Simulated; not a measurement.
# What PBE and PBE0 cost for CH6B

CH6B has 8 atoms, and is taken here with a charge of −1 and with spin multiplicity 3, which need not be its ground state. A run at the PBE0-D4/def2-TZVPD level (128 basis functions) finished in 11 s, on 2 threads of an Arm Neoverse V1. Every run below took under a minute.

Neighbour distances: B–C 1.65 Å, C–H 1.11 Å, B–H 1.25 Å. Single points, computed with an electronic-structure code. Settings: def2-TZVPD (128 functions); unrestricted; no search from other starts. Each one ran with 2 threads of an Arm Neoverse V1.
- PBE-D4 (started from an earlier run): 7.0 s; energy −66.31599 hartree
- r²SCAN-D4 (started from an earlier run): 15 s; energy −66.36814 hartree
- PBE0-D4: 11 s; energy −66.32371 hartree

No ratio to PBE-D4 is drawn for r²SCAN-D4 or PBE0-D4, because of different settings or a start from an earlier run. The highest filled level lies above zero in at least one run, where the extra charge is then held only by the finite basis.

The PBE0-D4 run was launched with `dft run in.yaml --threads 2 --pin off --events-out ev --progress --plain --max-ram 4352MiB`.

Each time is the wall time of a single run on a shared host, where other jobs can slow it. The times of the program are those of a development build of December 2026. The results hold for the settings shown, and need not be converged.
